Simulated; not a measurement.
# C3H7Na at 3 levels of theory: results, times and hardware

C3H7Na (SMILES C[CH](C)[Na]) has 11 atoms, and is taken here as neutral and with spin multiplicity 1. A run at the CCSD(T)/def2-SVP level (92 basis functions) finished in 9.6 s, on 1 thread of an Arm Neoverse V2. Every run below took under ten seconds.

Neighbour distances: Na–C 2.37 Å, C–C 1.53 Å, C–H 1.10 to 1.11 Å. Single points, run with an electronic-structure code. Each one ran with 1 thread of an Arm Neoverse V2.
- MP2 (def2-TZVPP, 223 functions; 4 frozen orbitals): 6.6 s; energy −280.23809 hartree, correlation energy −0.72390 hartree
- CCSD(T) (def2-SVP, 92 functions; 4 frozen orbitals): 9.6 s; energy −279.84669 hartree, correlation energy −0.51830 hartree

No cost ratio is given, since the runs differ in settings.

Another geometry was used too. Neighbour distances: Na–C 2.35 Å, C–C 1.53 Å, C–H 1.09 to 1.10 Å. Single point, computed with an electronic-structure code. Settings: def2-SVP (92 functions); no search from other starts. r²SCAN-D4 took 2.7 s on 1 thread of an Arm Neoverse V2. Result: energy −280.52089 hartree.

The CCSD(T)/def2-SVP run was launched with `dft run input.yaml --threads 1 --pin off --max-ram 2610MiB --events-out events.jsonl --progress --plain --runs-dir runs`.

Times are wall-clock times, each measured once on a shared host, where other jobs can slow it. The program was a development build of December 2026, and later builds may differ in speed. Unless noted, its times include a search for a lower state from other starts. Results belong to these settings; their convergence is not shown here.
